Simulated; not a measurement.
BNH5SF at 2 levels of theory: results, times and hardware

BNH5SF has 9 atoms, and is taken here as neutral and with spin multiplicity 1. A geometry optimisation at the B3LYP/def2-mTZVP level (94 basis functions) finished in 72 s, on 2 threads of an Arm Neoverse V2. Every run below took under five minutes.

Neighbour distances at the start include: B–F 1.34 Å, B–N 1.39 Å, S–H 1.35 to 1.38 Å, N–H 1.01 Å. No bond of normal length joins BNH3F and H2S, which come within 1.87 Å. Geometry optimisation, computed with an electronic-structure code. Settings: def2-mTZVP (94 functions). B3LYP took 72 s on 2 threads of an Arm Neoverse V2. Result: energy −580.84124 hartree, dipole 3.34 D.

Neighbour distances at the start include: B–F 1.35 Å, B–N 1.48 Å, S–H 1.36 to 1.39 Å, N–H 1.02 Å. No bond of normal length joins BNH3F and H2S, which come within 2.26 Å. Geometry optimisation, computed with an electronic-structure code. Settings: 6-31G* (74 functions). PBE took 78 s on 1 thread of an Arm Neoverse V1. Result: energy −580.32279 hartree, dipole 1.86 D.

The B3LYP/def2-mTZVP run was launched with:
    dft run input.yaml --threads 2 --pin off --max-ram 3072MiB --backend cpu --events-out ev --progress --plain --runs-dir out

Times are wall-clock times, each measured once on a host shared with other jobs, which makes it rough. The program was a development build of December 2026, and later builds may differ in speed. Unless noted, its times include a search for a lower state from other starts. The results hold for the settings shown, and need not be converged.
